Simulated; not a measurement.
How long does CCSD(T) take for CH2I?

CH2I has 4 atoms, and is taken here with a charge of +1 and with spin multiplicity 1. A run at the CCSD(T)/def2-TZVPP level (109 basis functions) took 9.0 s, on 2 threads of an Arm Neoverse V1.

Neighbour distances: C–I 2.05 Å, I–H 1.69 Å. Single points, run with an electronic-structure code. Settings: def2-TZVPP (109 functions); core potential. Each run used 2 threads of an Arm Neoverse V1.

Method     Energy (hartree)  Correlation energy (hartree)  HOMO–LUMO gap (eV)  Wall time  Notes
PBE-D4     −336.32763        –                             –                   2.1 s
r²SCAN-D4  −336.46965        –                             –                   4.0 s
B3LYP-D4   −336.48074        –                             –                   1.3 s
PBE0-D4    −336.33953        –                             2.43                1.2 s
ωB97M-V    −336.33130        –                             –                   9.0 s
CCSD(T)    −335.72919        −0.66966                      –                   9.0 s      5 frozen orbitals

At the same numerical settings on the same kind of machine, r²SCAN-D4 took about 1.9 times as long as PBE-D4, ωB97M-V about 4.4 times and CCSD(T) about 4.4 times.

The CCSD(T) run was launched with:
    dft run in.yaml --threads 2 --pin off --events-out ev --progress --plain --max-ram 4352MiB

Times are wall-clock times, each measured once on a shared host, where other jobs can slow it. The times of the program are those of a development build of December 2026. Unless noted, its times include a search for a lower state from other starts. The results hold for the settings shown, and need not be converged.
